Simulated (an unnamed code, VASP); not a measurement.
# Timings for Mg6S6: r²SCAN

The system is an interface cell of composition Mg6S6. A relaxation of the atoms and part of the cell at the r²SCAN level (12 atoms, 9×9×2 k mesh) finished in 35 s in the unnamed code, on 4 threads of an Intel Xeon 6975P-C (Granite Rapids).

Starting cell: 12 atoms, edges of 4.005, 4.005 and 19.620 Å, angles of 90°, 90° and 120°. Relaxation of the atoms and part of the cell, computed with the unnamed code. Further output: fields on a grid. Settings: plane waves to 500 eV with PAW (an earlier set); a 9×9×2 k mesh; no spin polarisation. r²SCAN took 35 s on 4 threads of an Intel Xeon 6975P-C (Granite Rapids). Result: gap 4.17 eV.

Another structure of this composition: 12 atoms, edges of 3.996, 3.996 and 19.529 Å, angles of 90°, 90° and 120°. Single point with forces and stress, run with VASP 6.6.1. Settings: plane waves to 520 eV with PAW (Mg, S); a 9×9×2 k mesh; no spin polarisation; PBEsol. Result: gap 3.35 eV.

The r²SCAN run was launched with `dft run input.yaml --threads 4 --pin off --max-ram 10240MiB --backend cpu --events-out ev --progress --plain --runs-dir out`.

Each time is the wall time of a single run on a host shared with other jobs, which makes it rough. The times of the unnamed code are those of a development build of December 2026. Gaps lie between the cell's highest filled and lowest empty level on the k mesh. The results hold for the settings shown, and need not be converged.
